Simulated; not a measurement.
# Mg3N2: results and run times by method

Mg3N2 has 5 atoms, and is taken here as neutral and with spin multiplicity 1. A run at the PBE0-D4/def2-TZVP level (158 basis functions) finished in 2.8 s, on 4 threads of an Arm Neoverse V2, building on an earlier run.

Neighbour distances: Mg–Mg 2.94 Å, Mg–N 2.25 to 2.40 Å, N–N 1.21 Å. Single points, computed with an electronic-structure code. Settings: def2-TZVP (158 functions); no search from other starts; started from an earlier run. Hardware for each run: 4 threads of an Arm Neoverse V2.

| Method | Energy (hartree) | HOMO–LUMO gap (eV) | Wall time |
| --- | --- | --- | --- |
| PBE-D4 | −709.24647 | – | 1.9 s |
| r²SCAN-D4 | −709.57132 | – | 3.4 s |
| PBE0-D4 | −709.27421 | 0.83 | 2.8 s |

No ratio to PBE-D4 is drawn for r²SCAN-D4 or PBE0-D4, because of a start from an earlier run.

The PBE0-D4 run was launched with `dft run in.yaml --threads 4 --pin off --events-out ev --progress --plain --max-ram 3916MiB`.

Times are wall-clock times, each measured once on a host shared with other jobs, which makes it rough. The program was a development build of December 2026, and later builds may differ in speed. The results hold for the settings shown, and need not be converged.
